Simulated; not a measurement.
# TiI3: results and run times by method

The system is a periodic cell of composition TiI3. A run at the r²SCAN level (4 atoms, 8×8×4 k mesh) took 92 s, on 1 thread of an AMD EPYC 7R43 (Zen 3). Every run below took under five minutes.

Starting cell: 4 atoms, edges of 5.308, 5.308 and 5.371 Å, angles of 90°, 37.83 Å³ per atom. Relaxation of cell and atoms, run with an electronic-structure code. Further output: populations. Settings: plane waves to 420 eV with PAW; a 3×3×3 k mesh; spin-polarised. PBE took 66 s on 1 thread of an AMD EPYC 7R43 (Zen 3). Result: relaxed volume 34.40 Å³/atom, no gap, net moment 2.33 μB.

Another cell: 4 atoms, space group P4/mmm, edges of 4.287, 4.287 and 9.890 Å, angles of 90°, 45.44 Å³ per atom. Single point with forces, stress and populations, computed with an electronic-structure code. Settings: plane waves to 500 eV with PAW; an 8×8×4 k mesh; spin-polarised. r²SCAN took 92 s on 1 thread of an AMD EPYC 7R43 (Zen 3). Result: gap 0.80 eV, pressure −0.1 GPa, largest force 0.037 eV/Å, net moment 1.00 μB.

The r²SCAN run was launched with `dft run input.yaml --threads 1 --pin off --max-ram 2560MiB --backend cpu --events-out ev --progress --plain --runs-dir out`.

Each time is the wall time of a single run on a host shared with other jobs, which makes it rough. The program was a development build of December 2026, and later builds may differ in speed. With spin, its times can include a search for a lower state. Gaps are read on the k mesh, which can miss the band edges. Some runs may not have reached the lowest state. Results belong to these settings; their convergence is not shown here.
